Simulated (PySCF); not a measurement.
# C6H6F2: results and run times by method

C6H6F2 (SMILES FC1=CC(F)C=CC1) has 14 atoms, and is taken here as neutral and with spin multiplicity 1. An NMR calculation at the PBE0/pcSseg-1 level (166 basis functions) took 28 s in PySCF, on 1 thread of an Intel Xeon Platinum 8259CL (Cascade Lake).

Neighbour distances: C–F 1.35 to 1.39 Å, C–C 1.32 to 1.50 Å, C–H 1.08 to 1.10 Å. NMR calculations, run with PySCF 2.14.0 (with in-house routines). Settings: density fitting. Each one ran with 1 thread of an Intel Xeon Platinum 8259CL (Cascade Lake).

| Method | Basis | Mean C shielding (ppm) | Mean H shielding (ppm) | HOMO–LUMO gap (eV) | Wall time | Notes |
| --- | --- | --- | --- | --- | --- | --- |
| PBE0 | pcSseg-1 (166 functions) | 75.8 | 26.66 | 7.41 | 28 s | also field gradients |
| WP04 | 6-311G** (180 functions) | 69.6 | 27.54 | 6.40 | 38 s | also fields on a grid |

No cost ratio is given, since the runs differ in settings.

Each time is the wall time of a single run on a host shared with other jobs, which makes it rough. The results hold for the settings shown, and need not be converged.
